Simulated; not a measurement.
# The cost of calculations on C2LiNaO

C2LiNaO (SMILES [Li][O]C#[C][Na]) has 5 atoms, and is taken here as neutral and with spin multiplicity 1. A run at the r²SCAN-D4/def2-SVP level (66 basis functions) finished in 1.9 s, on 1 thread of an Arm Neoverse V1.

Neighbour distances: Na–C 2.13 Å, C–O 1.31 Å, C–C 1.21 Å, Li–O 1.54 Å. Single points, run with an electronic-structure code. Each one ran with 1 thread of an Arm Neoverse V1.
- r²SCAN-D4 (def2-SVP, 66 functions; no search from other starts): 1.9 s; energy −320.90103 hartree
- HF (STO-3G, 29 functions): 0.24 s; energy −315.76969 hartree

No ratio is drawn from the two times, since the runs differ in settings.

The r²SCAN-D4/def2-SVP run was launched with `dft run input.yaml --threads 1 --pin off --max-ram 2610MiB --events-out events.jsonl --progress --plain --runs-dir runs`.

Each time is the wall time of a single run on a host shared with other jobs, which makes it rough. The times of the program are those of a development build of December 2026. Unless noted, its times include a search for a lower state from other starts. Results belong to these settings; their convergence is not shown here.
